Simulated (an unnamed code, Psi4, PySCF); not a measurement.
# BH5O: results and run times by method

BH5O has 7 atoms, and is taken here with a charge of +1 and with spin multiplicity 2.

Neighbour distances: B–O 1.70 Å, O–H 0.96 Å, B–H 1.18 to 1.19 Å. Single points, run with the unnamed code. Settings: STO-3G (15 functions); unrestricted. Each run used 1 thread of an Arm Neoverse V2.

| Method | Energy (hartree) | Correlation energy (hartree) | Wall time | Notes |
| --- | --- | --- | --- | --- |
| PBE | −101.19779 | – | 1.8 s |  |
| SVWN5 | −100.44868 | – | 0.98 s |  |
| r²SCAN | −101.27993 | – | 3.6 s |  |
| HF | −100.73743 | – | 0.12 s |  |
| B3LYP | −101.32886 | – | 1.6 s |  |
| HSE06 | −101.20692 | – | 2.0 s |  |
| PBE0 | −101.21236 | – | 1.7 s |  |
| B2PLYP | −101.15735 | – | 2.5 s | 2 frozen orbitals |
| MP2 | −100.82570 | −0.08827 | 0.12 s | 2 frozen orbitals |
| RPA@PBE | −100.94747 | −0.23427 | 2.2 s | 2 frozen orbitals |
| CCSD(T) | −100.85752 | −0.12009 | 0.22 s | 2 frozen orbitals |
| CCSDT | −100.85827 | −0.12084 | 0.72 s | 2 frozen orbitals |
| CCSDT(Q) | −100.85815 | −0.12073 | 0.92 s | 2 frozen orbitals |
| CCSDTQ | −100.85809 | −0.12066 | 34 s | 2 frozen orbitals |
| full CI | −100.85807 | – | 38 s | 2 frozen orbitals |

No ratio to PBE is drawn for the higher levels, because of different settings or searches for a lower state. CCSDTQ lies 0.57 millihartree below CCSD(T).

The geometry is the same as above. Single points, computed with PySCF 2.14.0. Settings: STO-3G (15 functions); unrestricted. Hardware for each run: 1 thread of an Arm Neoverse V1.

| Method | Energy (hartree) | Correlation energy (hartree) | Notes |
| --- | --- | --- | --- |
| PBE | −101.19779 | – |  |
| r²SCAN | −101.27994 | – |  |
| PBE0 | −101.21236 | – |  |
| B2PLYP | −101.15735 | – | 2 frozen orbitals |
| MP2 | −100.82570 | −0.08827 | 2 frozen orbitals |
| CISD | −100.84975 | −0.11232 | 2 frozen orbitals |
| CCSD(T) | −100.85752 | −0.12009 | 2 frozen orbitals |
| CCSDT | −100.85827 | −0.12084 | 2 frozen orbitals |

CCSDT lies 0.75 millihartree below CCSD(T).

The geometry is the same as above. Single points, run with Psi4 1.11. Settings: aug-cc-pVDZ (91 functions); unrestricted.

| Method | Energy (hartree) | Correlation energy (hartree) | Hardware | Notes |
| --- | --- | --- | --- | --- |
| HF | −102.05049 | – | 1 thread, Intel Xeon Platinum 8259CL (Cascade Lake) |  |
| MP2 | −102.35425 | −0.30376 | 1 thread, Intel Xeon Platinum 8259CL (Cascade Lake) | 2 frozen orbitals |
| MP3 | −102.37416 | −0.32367 | 1 thread, AMD EPYC 9R45 (Zen 5) | 2 frozen orbitals |
| CCSD | −102.38276 | −0.33227 | 1 thread, Intel Xeon Platinum 8259CL (Cascade Lake) | 2 frozen orbitals |

MP2 gives 91 % of the correlation energy of CCSD.

The CCSD/aug-cc-pVDZ run was launched with `psi4 job.inp job.out -n 1`.

Each time is the wall time of a single run on a shared host, where other jobs can slow it. The unnamed code was a development build of December 2026, and later builds may differ in speed. Unless noted, its times include a search for a lower state from other starts. Results belong to these settings; their convergence is not shown here.
